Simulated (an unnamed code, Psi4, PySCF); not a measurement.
# Timings for C4H9NO: CCSD(T) and more

C4H9NO (SMILES CC(C)C(N)=O) has 15 atoms, and is taken here as neutral and with spin multiplicity 1. A run at the CCSD(T)/def2-TZVPP level (312 basis functions) took 7.5 s in the unnamed code, on one NVIDIA H100 GPU and 2 threads of an AMD EPYC 7R13 (Zen 3).

Neighbour distances include: C–O 1.21 Å, C–N 1.36 Å, C–C 1.52 Å, N–H 1.00 to 1.01 Å. Single points, computed with the unnamed code. Each run used one NVIDIA H100 GPU and 2 threads of an AMD EPYC 7R13 (Zen 3).

| Method | Basis | Energy (hartree) | Correlation energy (hartree) | HOMO–LUMO gap (eV) | Dipole (D) | Wall time | Notes |
| --- | --- | --- | --- | --- | --- | --- | --- |
| LDA | def2-TZVPP (312 functions) | −285.49892 | – | 5.27 | – | 1.8 s |  |
| BLYP-D4 | def2-TZVPP (312 functions) | −287.86978 | – | 5.38 | – | 1.9 s |  |
| B97M-V | def2-TZVPP (312 functions) | −287.93574 | – | 6.20 | – | 2.7 s |  |
| r²SCAN-D4 | def2-TZVPP (312 functions) | −287.80111 | – | 5.93 | 3.64 | 2.5 s | also forces |
| HSE06-D4 | def2-TZVPP (312 functions) | −287.61841 | – | 7.22 | – | 2.6 s |  |
| PBE0-D4 | def2-TZVPP (312 functions) | −287.63504 | – | 7.99 | – | 1.9 s |  |
| r²SCAN0-D4 | def2-TZVPP (312 functions) | −287.76761 | – | 8.48 | – | 2.4 s |  |
| B2PLYP | def2-TZVPP (312 functions) | −287.72177 | – | – | – | 3.0 s | 6 frozen orbitals |
| MP2 | def2-QZVPP (612 functions) | −287.38053 | −1.20100 | – | – | 4.6 s | 6 frozen orbitals |
| RPA@PBE | def2-TZVPP (312 functions) | −287.91686 | −1.81433 | – | – | 3.3 s | 6 frozen orbitals |
| CCSD(T) | def2-TZVPP (312 functions) | −287.37983 | −1.21351 | – | – | 7.5 s | 6 frozen orbitals |

No ratio to LDA/def2-TZVPP is drawn for the higher levels, because of different settings or a GPU on a shared host.

Another geometry was used too. Neighbour distances include: C–O 1.21 Å, C–N 1.35 Å, C–C 1.53 Å, N–H 1.00 to 1.01 Å. Single points, run with PySCF 2.14.0.

| Method | Basis | Energy (hartree) | Correlation energy (hartree) | HOMO–LUMO gap (eV) | Dipole (D) | Hardware | Notes |
| --- | --- | --- | --- | --- | --- | --- | --- |
| PBE | 6-31G* (102 functions) | −287.46721 | – | 5.44 | 3.38 | 1 thread, Intel Xeon at 2.7 GHz |  |
| r²SCAN | 6-31G* (102 functions) | −287.66349 | – | 6.02 | 3.51 | 1 thread, Intel Xeon at 2.7 GHz |  |
| PBE0 | 6-31G* (102 functions) | −287.50087 | – | 8.23 | 3.53 | 1 thread, Intel Xeon at 2.7 GHz |  |
| B2PLYP | 6-31G* (102 functions) | −287.50821 | – | – | – | 1 thread, Intel Xeon at 2.7 GHz | 6 frozen orbitals |
| MP2 | def2-SVPD (195 functions) | −286.80968 | −0.95409 | – | – | 1 thread, Intel Xeon at 2.5 GHz (Skylake/Cascade Lake) | 6 frozen orbitals; also forces |
| CCSD(T) | 6-31G* (102 functions) | −286.97053 | −0.92677 | – | – | 1 thread, Intel Xeon at 2.7 GHz | 6 frozen orbitals |

Neighbour distances include: C–O 1.21 Å, C–N 1.36 Å, C–C 1.52 Å, N–H 1.00 to 1.01 Å. Single points, run with Psi4 1.11. Settings: 6-31G* (102 functions). Hardware for each run: 1 thread of an Intel Xeon 6975P-C (Granite Rapids).

| Method | Energy (hartree) | Correlation energy (hartree) | HOMO–LUMO gap (eV) | Dipole (D) | Notes |
| --- | --- | --- | --- | --- | --- |
| HF | −286.04376 | – | 16.71 | 3.90 |  |
| MP2 | −286.89249 | −0.84873 | – | – | 6 frozen orbitals |
| CCSD | −286.94433 | −0.90058 | – | – | 6 frozen orbitals |

MP2 gives 94 % of the correlation energy of CCSD.

The CCSD(T)/def2-TZVPP run was launched with `dft run in.yaml --threads 2 --pin off --events-out ev --progress --plain --max-ram 22528MiB --backend cuda --devices 0, --max-vram 18GiB`.

Times are wall-clock times, each measured once on a shared host, where other jobs can slow it. Other jobs may have used the GPU too. The times of the unnamed code are those of a development build of December 2026. Unless noted, its times include a search for a lower state from other starts. The results hold for the settings shown, and need not be converged.
